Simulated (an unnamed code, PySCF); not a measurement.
# The cost of calculations on C2H2S2

C2H2S2 has 6 atoms, and is taken here as neutral and with spin multiplicity 1. A run at the CCSD(T)/def2-TZVPP level (174 basis functions) needed 34 s in the unnamed code, on 2 threads of an Intel Xeon Platinum 8259CL (Cascade Lake).

Neighbour distances: C–S 1.70 to 1.83 Å, C–C 1.28 Å, S–H 1.34 Å, C–H 1.07 Å. Single points, run with the unnamed code. Settings: def2-TZVPP (174 functions). Each one ran with 2 threads of an Intel Xeon Platinum 8259CL (Cascade Lake).

| Method | Energy (hartree) | Correlation energy (hartree) | HOMO–LUMO gap (eV) | Wall time | Notes |
| --- | --- | --- | --- | --- | --- |
| PBE-D4 | −873.32498 | – | – | 2.3 s |  |
| r²SCAN-D4 | −873.65339 | – | – | 4.5 s |  |
| B3LYP-D4 | −873.79613 | – | – | 4.0 s |  |
| PBE0-D4 | −873.38704 | – | 4.49 | 4.0 s |  |
| ωB97M-V | −873.68104 | – | – | 10 s |  |
| CCSD(T) | −872.63343 | −0.72879 | – | 34 s | 12 frozen orbitals |

At the same numerical settings on the same kind of machine, r²SCAN-D4 took about 2.0 times as long as PBE-D4, ωB97M-V about 4.4 times and CCSD(T) about 15 times.

Another geometry was used too. Neighbour distances: C–S 1.76 to 1.97 Å, C–C 1.29 Å, S–H 1.37 Å, C–H 1.07 Å. Single point, run with PySCF 2.14.0. Settings: cc-pVDZ-DK (74 functions); sfX2C; density fitting with cc-pvqz-jkfit. G₀W₀@SVWN5 result: HOMO–LUMO gap 8.18 eV.

The GW gap is that between quasiparticle levels.

The CCSD(T)/def2-TZVPP run was launched with `dft run in.yaml --threads 2 --pin off --events-out ev --progress --plain --max-ram 4352MiB`.

Times are wall-clock times, each measured once on a host shared with other jobs, which makes it rough. The times of the unnamed code are those of a development build of December 2026. Unless noted, its times include a search for a lower state from other starts. Results belong to these settings; their convergence is not shown here.
